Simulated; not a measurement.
# Timings for BSiH6S: HF and r²SCAN

BSiH6S (SMILES [BH3-][SiH+][SH2+]) has 9 atoms, and is taken here with a charge of +1 and with spin multiplicity 1. A run at the r²SCAN-D4/def2-SVP level (80 basis functions) finished in 2.1 s, on 1 thread of an Arm Neoverse V1. Every run below took under ten seconds.

Neighbour distances include: Si–S 2.60 Å, B–Si 1.89 Å, S–H 1.34 Å, Si–H 1.48 Å. Single points, computed with an electronic-structure code. Hardware for each run: 1 thread of an Arm Neoverse V1.

| Method | Basis | Energy (hartree) | Wall time | Notes |
| --- | --- | --- | --- | --- |
| r²SCAN-D4 | def2-SVP (80 functions) | −715.45385 | 2.1 s | no search from other starts |
| HF | STO-3G (29 functions) | −706.34208 | 0.14 s |  |

No ratio is drawn from the two times, since the runs differ in settings.

The r²SCAN-D4/def2-SVP run was launched with `dft run input.yaml --threads 1 --pin off --max-ram 2610MiB --events-out events.jsonl --progress --plain --runs-dir runs`.

Times are wall-clock times, each measured once on a host shared with other jobs, which makes it rough. The program was a development build of December 2026, and later builds may differ in speed. Unless noted, its times include a search for a lower state from other starts. The results hold for the settings shown, and need not be converged.
